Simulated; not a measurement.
C3H2F at 4 levels of theory: results, times and hardware

C3H2F (SMILES [CH2-]C#CF) has 6 atoms, and is taken here with a charge of −1 and with spin multiplicity 1. A run at the CCSD(T)/def2-SVPD level (99 basis functions) took 18 s, on 1 thread of an Intel Xeon at 2.5 GHz (Skylake/Cascade Lake). Every run below took under a minute.

Neighbour distances: C–F 1.42 Å, C–C 1.31 to 1.33 Å, C–H 1.10 Å. Single points, run with an electronic-structure code. Each one ran with 1 thread of an Intel Xeon at 2.5 GHz (Skylake/Cascade Lake).

Method   Basis                        Energy (hartree)  Correlation energy (hartree)  Wall time  Notes
MP2      def2-TZVPPD (185 functions)  −214.89469        −0.73020                      9.6 s      4 frozen orbitals
CCSD(T)  def2-SVPD (99 functions)     −214.57398        −0.65639                      18 s       4 frozen orbitals

No cost ratio is given, since the runs differ in settings.

Neighbour distances at the start: C–F 1.44 Å, C–C 1.32 to 1.35 Å, C–H 1.11 Å. Geometry optimisation, computed with an electronic-structure code. Settings: def2-SVPD (99 functions). PBE0-D4 took 11 s on 1 thread of an AMD EPYC 9R45 (Zen 5). Result: energy −214.87858 hartree.

Another geometry was used too. Neighbour distances: C–F 1.44 Å, C–C 1.27 to 1.33 Å, C–H 1.09 Å. Single point, run with an electronic-structure code. Settings: def2-SVPD (99 functions); no search from other starts. r²SCAN-D4 took 3.6 s on 1 thread of an Intel Xeon at 2.5 GHz (Skylake/Cascade Lake). Result: energy −214.99371 hartree.

The CCSD(T)/def2-SVPD run was launched with:
    dft run input.yaml --threads 1 --pin off --max-ram 2610MiB --events-out events.jsonl --progress --plain --runs-dir runs

Each time is the wall time of a single run on a shared host, where other jobs can slow it. The program was a development build of December 2026, and later builds may differ in speed. Unless noted, its times include a search for a lower state from other starts. Results belong to these settings; their convergence is not shown here.
